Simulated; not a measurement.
# C4H4BBrS at 2 levels of theory: results, times and hardware

C4H4BBrS (SMILES SC1=CC=C(Br)B1) has 11 atoms, and is taken here as neutral and with spin multiplicity 1. A run at the r²SCAN-D4/def2-SVP level (140 basis functions) took 1.9 s, on 2 threads of an Intel Xeon 6975P-C (Granite Rapids). Every run below took under ten seconds.

Neighbour distances include: C–Br 1.90 Å, C–S 1.75 Å, C–C 1.35 to 1.47 Å, B–C 1.56 to 1.58 Å. Single points, computed with an electronic-structure code. Each run used 2 threads of an Intel Xeon 6975P-C (Granite Rapids).
- r²SCAN-D4 (def2-SVP, 140 functions; no search from other starts): 1.9 s; energy −3151.25526 hartree, HOMO–LUMO gap 0.96 eV
- HF (STO-3G, 56 functions): 0.28 s; energy −3114.09671 hartree

No cost ratio is given, since the runs differ in settings.

The r²SCAN-D4/def2-SVP run was launched with `dft run input.yaml --threads 2 --pin off --max-ram 5220MiB --events-out events.jsonl --progress --plain --runs-dir runs`.

Times are wall-clock times, each measured once on a host shared with other jobs, which makes it rough. The times of the program are those of a development build of December 2026. Unless noted, its times include a search for a lower state from other starts. The results hold for the settings shown, and need not be converged.
